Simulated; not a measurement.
# KInSiH4OCl: results and run times by method

KInSiH4OCl has 9 atoms, and is taken here with a charge of +1 and with spin multiplicity 1. A run at the r²SCAN-D4/def2-SVP level (120 basis functions) took 2.9 s, on 2 threads of an Arm Neoverse V2. Every run below took under ten seconds.

Neighbour distances include: K–In 3.48 Å, In–Cl 2.82 Å, In–O 2.13 Å, Si–Cl 2.08 Å. Single points, run with an electronic-structure code. Each run used 2 threads of an Arm Neoverse V2.
- r²SCAN-D4 (def2-SVP, 120 functions; no search from other starts; core potential): 2.9 s; energy −1616.87404 hartree
- HF (STO-3G, 67 functions): 0.64 s; energy −7092.32843 hartree

No cost ratio is given, since the runs differ in settings.

The r²SCAN-D4/def2-SVP run was launched with `dft run input.yaml --threads 2 --pin off --max-ram 4350MiB --events-out events.jsonl --progress --plain --runs-dir runs`.

Times are wall-clock times, each measured once on a shared host, where other jobs can slow it. The times of the program are those of a development build of December 2026. Unless noted, its times include a search for a lower state from other starts. Results belong to these settings; their convergence is not shown here.
